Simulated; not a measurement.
How long does B2PLYP take for C2H11B2N?

C2H11B2N has 16 atoms, and is taken here as neutral and with spin multiplicity 1. A run at the B2PLYP/def2-TZVPP level took 6.4 s, on 4 threads of an Arm Neoverse V2. Every run below took under ten seconds.

Neighbour distances include: C–N 1.46 Å, B–N 1.55 Å, B–B 1.89 Å, C–H 1.09 Å. Single points, run with an electronic-structure code. Settings: def2-TZVPP. Each run used 4 threads of an Arm Neoverse V2.

Method     Energy (hartree)  Wall time  Notes
LDA        −185.55131        1.5 s
PBE-D4     −187.10172        2.5 s
r²SCAN-D4  −187.25500        4.3 s
B3LYP-D4   −187.41231        2.9 s
PBE0-D4    −187.14260        2.7 s
ωB97M-V    −187.25871        8.9 s
B2PLYP     −187.18886        6.4 s      5 frozen orbitals

On like hardware and at like settings, r²SCAN-D4 took about 1.8 times as long as PBE-D4, ωB97M-V about 3.6 times and B2PLYP about 2.6 times.

The B2PLYP run was launched with:
    dft run input.yaml --threads 4 --pin off --max-ram 10240MiB --backend cpu --events-out ev --progress --plain --runs-dir out

Times are wall-clock times, each measured once on a shared host, where other jobs can slow it. The program was a development build of December 2026, and later builds may differ in speed. Unless noted, its times include a search for a lower state from other starts. The results hold for the settings shown, and need not be converged.
